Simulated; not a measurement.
# What PBE and B2PLYP cost for C3H12OSiSn

C3H12OSiSn has 18 atoms, and is taken here with a charge of −1 and with spin multiplicity 2. A run at the B2PLYP/def2-TZVPD level (358 basis functions) took 9.5 s, on one NVIDIA H100 GPU and 2 threads of an AMD EPYC 7R13 (Zen 3), building on an earlier run. Every run below took under ten seconds.

Neighbour distances include: Sn–O 1.98 Å, Si–O 1.67 Å, Si–C 1.87 to 1.88 Å, Sn–H 1.71 to 1.72 Å. Single points, run with an electronic-structure code. Settings: def2-TZVPD (358 functions); unrestricted; no search from other starts; core potential. Each run used one NVIDIA H100 GPU and 2 threads of an AMD EPYC 7R13 (Zen 3).
- PBE-D4 (started from an earlier run): 5.5 s; energy −700.30886 hartree
- PBE0-D4: 7.5 s; energy −700.36849 hartree
- B2PLYP (13 frozen orbitals; started from an earlier run): 9.5 s; energy −700.19278 hartree

No ratio to PBE-D4 is drawn for PBE0-D4 or B2PLYP, because of different settings or a start from an earlier run. The highest filled level lies above zero in at least one run, where the extra charge is then held only by the finite basis.

The B2PLYP run was launched with `dft run in.yaml --threads 2 --pin off --events-out ev --progress --plain --max-ram 22528MiB --backend cuda --devices 0, --max-vram 18GiB`.

Times are wall-clock times, each measured once on a host shared with other jobs, which makes it rough. Other jobs may have used the GPU too. The program was a development build of December 2026, and later builds may differ in speed. Results belong to these settings; their convergence is not shown here.
